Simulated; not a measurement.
# Timings for ZrH2Se2Cl2: HF and r²SCAN

ZrH2Se2Cl2 has 7 atoms, and is taken here as neutral and with spin multiplicity 1. A run at the r²SCAN-D4/def2-SVP level (141 basis functions) finished in 5.7 s, on 2 threads of an Arm Neoverse V1. Every run below took under ten seconds.

Neighbour distances: Zr–Se 2.41 to 2.54 Å, Zr–Cl 2.27 to 2.66 Å, Se–H 1.44 Å, Cl–H 1.27 Å. Single points, computed with an electronic-structure code. Each one ran with 2 threads of an Arm Neoverse V1.

| Method | Basis | Energy (hartree) | HOMO–LUMO gap (eV) | Wall time | Notes |
| --- | --- | --- | --- | --- | --- |
| r²SCAN-D4 | def2-SVP (141 functions) | −5771.02114 | 2.70 | 5.7 s | no search from other starts; core potential |
| HF | STO-3G (83 functions) | −9160.89458 | – | 1.6 s |  |

No ratio is drawn from the two times, since the runs differ in settings.

The r²SCAN-D4/def2-SVP run was launched with `dft run input.yaml --threads 2 --pin off --max-ram 6090MiB --events-out events.jsonl --progress --plain --runs-dir runs`.

Each time is the wall time of a single run on a shared host, where other jobs can slow it. The program was a development build of December 2026, and later builds may differ in speed. Unless noted, its times include a search for a lower state from other starts. The results hold for the settings shown, and need not be converged.
